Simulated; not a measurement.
# Timings for Si12N15: PBE, HSE06 and more

The system is a supercell of composition Si12N15 with a charge of −1 per cell. A run at the HSE06 level (27 atoms, 1×1×1 shifted k mesh) needed 16 s, on one NVIDIA H100 GPU and 2 threads of an AMD EPYC 7R13 (Zen 3), building on an earlier run.

Cell: 27 atoms, edges of 7.663, 7.663 and 5.852 Å, angles of 90°, 90° and 120°, 11.02 Å³ per atom. Single points with forces, run with an electronic-structure code. Settings: a 1×1×1 shifted k mesh; no spin polarisation. Each run used one NVIDIA H100 GPU and 2 threads of an AMD EPYC 7R13 (Zen 3).
- LDA (plane waves to 420 eV with PAW (an earlier set)): 9.9 s; gap 2.00 eV, largest force 0.345 eV/Å
- PBE (plane waves to 550 eV with PAW (an earlier set)): 23 s; gap 2.11 eV, largest force 0.014 eV/Å
- r²SCAN (plane waves to 500 eV with PAW (an earlier set)): 22 s; gap 2.39 eV, largest force 0.371 eV/Å
- HSE06 (plane waves to 420 eV with PAW (an earlier set); started from an earlier run; also populations and analysis of states): 16 s; gap 3.13 eV, largest force 0.357 eV/Å

No ratio to PBE is drawn for r²SCAN or HSE06, since the runs differ in settings. From LDA to HSE06 the gap goes from 2.00 to 3.13 eV. At one k point in this cell, the results of HSE06 may be off.

Each time is the wall time of a single run on a host shared with other jobs, which makes it rough. Other jobs may have used the GPU too. The program was a development build of December 2026, and later builds may differ in speed. Gaps lie between the cell's highest filled and lowest empty level on the k mesh. The 1×1×1 mesh is coarse, and a denser one would cost more. The results hold for the settings shown, and need not be converged.
